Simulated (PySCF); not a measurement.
# The cost of calculations on C5H11PSi

C5H11PSi (SMILES C[Si](C)(C)CC#P) has 18 atoms, and is taken here as neutral and with spin multiplicity 1. An NMR calculation at the PBE0/pcSseg-1 level (188 basis functions) finished in 20 s in PySCF, on 1 thread of an AMD EPYC 9R14 (Zen 4).

Neighbour distances: C–P 1.55 Å, Si–C 1.90 to 1.94 Å, C–C 1.43 Å, C–H 1.09 Å. NMR calculations with field gradients, computed with PySCF 2.14.0 (with in-house routines). Settings: pcSseg-1 (188 functions); density fitting. Each run used 1 thread of an AMD EPYC 9R14 (Zen 4).
- PW91 (continuum solvent, chloroform; also a triplet excitation): 19 s; mean C shielding 140.6 ppm, mean H shielding 30.99 ppm, HOMO–LUMO gap 4.20 eV
- revPBE (also a triplet excitation): 32 s; mean C shielding 143.2 ppm, mean H shielding 31.17 ppm, HOMO–LUMO gap 4.23 eV
- PBE0: 20 s; mean C shielding 146.1 ppm, mean H shielding 31.15 ppm, HOMO–LUMO gap 6.13 eV

No ratio to PW91 is drawn for PBE0, since the runs differ in settings.

Times are wall-clock times, each measured once on a shared host, where other jobs can slow it. Results belong to these settings; their convergence is not shown here.
